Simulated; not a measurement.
# What PBE and r²SCAN cost for ScAl3N4

The system is a periodic cell of composition ScAl3N4. A relaxation of cell and atoms at the r²SCAN level (16 atoms, 4×4×4 k mesh) finished in 31 s, on 8 threads of an Intel Xeon 6975P-C (Granite Rapids). Every run below took under a minute.

Starting cell: 16 atoms, space group P1, edges of 5.580, 6.000 and 6.443 Å, angles of 105.6°, 90° and 117.7°, 11.37 Å³ per atom. Relaxations of cell and atoms, computed with an electronic-structure code. Settings: a 4×4×4 k mesh; no spin polarisation. Each run used 8 threads of an Intel Xeon 6975P-C (Granite Rapids).

| Method | Basis | Relaxed volume (Å³/atom) | Gap (eV) | Wall time |
| --- | --- | --- | --- | --- |
| PBE | PAW (an earlier set), 420 eV | 11.47 | 3.58 | 25 s |
| PBEsol | PAW (an earlier set), 420 eV | 11.21 | 3.39 | 20 s |
| r²SCAN | PAW (an earlier set), 500 eV | 11.23 | 3.96 | 31 s |

No ratio to PBE is drawn for r²SCAN, since the runs differ in settings.

The r²SCAN run was launched with `dft run input.yaml --threads 8 --pin off --max-ram 24576MiB --backend cpu --events-out ev --progress --plain --runs-dir out`.

Each time is the wall time of a single run on a host shared with other jobs, which makes it rough. The program was a development build of December 2026, and later builds may differ in speed. Gaps are read on the k mesh, which can miss the band edges. Results belong to these settings; their convergence is not shown here.
